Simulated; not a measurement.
# CBLiO at 2 levels of theory: results, times and hardware

CBLiO (SMILES [Li][O][B-]#[C+]) has 4 atoms, and is taken here as neutral and with spin multiplicity 1. A run at the r²SCAN-D4/def2-SVP level (51 basis functions) took 15 s, on 1 thread of an Arm Neoverse V2. Every run below took under a minute.

Neighbour distances: B–O 1.28 Å, B–C 1.45 Å, Li–O 1.60 Å. Single points, run with an electronic-structure code. Hardware for each run: 1 thread of an Arm Neoverse V2.

| Method | Basis | Energy (hartree) | Wall time | Notes |
| --- | --- | --- | --- | --- |
| r²SCAN-D4 | def2-SVP (51 functions) | −145.37370 | 15 s | no search from other starts |
| HF | STO-3G (20 functions) | −142.79518 | 0.28 s |  |

No ratio is drawn from the two times, since the runs differ in settings.

The r²SCAN-D4/def2-SVP run was launched with `dft run input.yaml --threads 1 --pin off --max-ram 2610MiB --events-out events.jsonl --progress --plain --runs-dir runs`.

Times are wall-clock times, each measured once on a shared host, where other jobs can slow it. The times of the program are those of a development build of December 2026. Unless noted, its times include a search for a lower state from other starts. The results hold for the settings shown, and need not be converged.
